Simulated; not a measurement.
# SnH2O: results and run times by method

SnH2O has 4 atoms, and is taken here as neutral and with spin multiplicity 1. A run at the r²SCAN-D4/def2-SVP level (50 basis functions) took 4.8 s, on 1 thread of an AMD EPYC (Zen 3). Every run below took under ten seconds.

Neighbour distances: Sn–O 1.81 Å. No bond of normal length joins SnO, H and H, which come within 0.80 Å. Single points, computed with an electronic-structure code. Each one ran with 1 thread of an AMD EPYC (Zen 3).
- r²SCAN-D4 (def2-SVP, 50 functions; no search from other starts; core potential): 4.8 s; energy −290.64944 hartree
- HF (STO-3G, 34 functions): 1.8 s; energy −6038.15554 hartree

No ratio is drawn from the two times, since the runs differ in settings. A busy host probably lengthened the run of r²SCAN-D4/def2-SVP.

The r²SCAN-D4/def2-SVP run was launched with `dft run input.yaml --threads 1 --pin off --max-ram 2610MiB --events-out events.jsonl --progress --plain --runs-dir runs`.

Times are wall-clock times, each measured once on a shared host, where other jobs can slow it. The times of the program are those of a development build of December 2026. Unless noted, its times include a search for a lower state from other starts. The results hold for the settings shown, and need not be converged.
